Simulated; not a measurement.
# Ga2N2H8: results and run times by method

Ga2N2H8 has 12 atoms, and is taken here as neutral and with spin multiplicity 3, which need not be its ground state. A run at the PBE0-D4/6-31G level (88 basis functions) needed 19 s, on 4 threads of an AMD EPYC. Every run below took under a minute.

Neighbour distances: Ga–Ga 2.94 Å, Ga–N 2.02 Å, Ga–H 1.57 Å, N–H 1.01 Å. Single point with forces, run with an electronic-structure code. Settings: 6-31G (88 functions); restricted open-shell. PBE0-D4 took 19 s on 4 threads of an AMD EPYC. Result: energy −3962.55176 hartree, dipole 0.04 D.

Another geometry was used too. Neighbour distances: Ga–Ga 2.87 Å, Ga–N 2.02 to 2.03 Å, Ga–H 1.54 Å, N–H 1.02 Å. Single point, computed with an electronic-structure code. Settings: def2-SVP (132 functions); unrestricted; no search from other starts. r²SCAN-D4 took 9.3 s on 2 threads of an Arm Neoverse V2. Result: energy −3963.22841 hartree.

The PBE0-D4/6-31G run was launched with `dft run in.yaml --threads 4 --pin off --events-out ev --progress --plain --max-ram 11315MiB`.

Each time is the wall time of a single run on a shared host, where other jobs can slow it. The program was a development build of December 2026, and later builds may differ in speed. Unless noted, its times include a search for a lower state from other starts. Results belong to these settings; their convergence is not shown here.
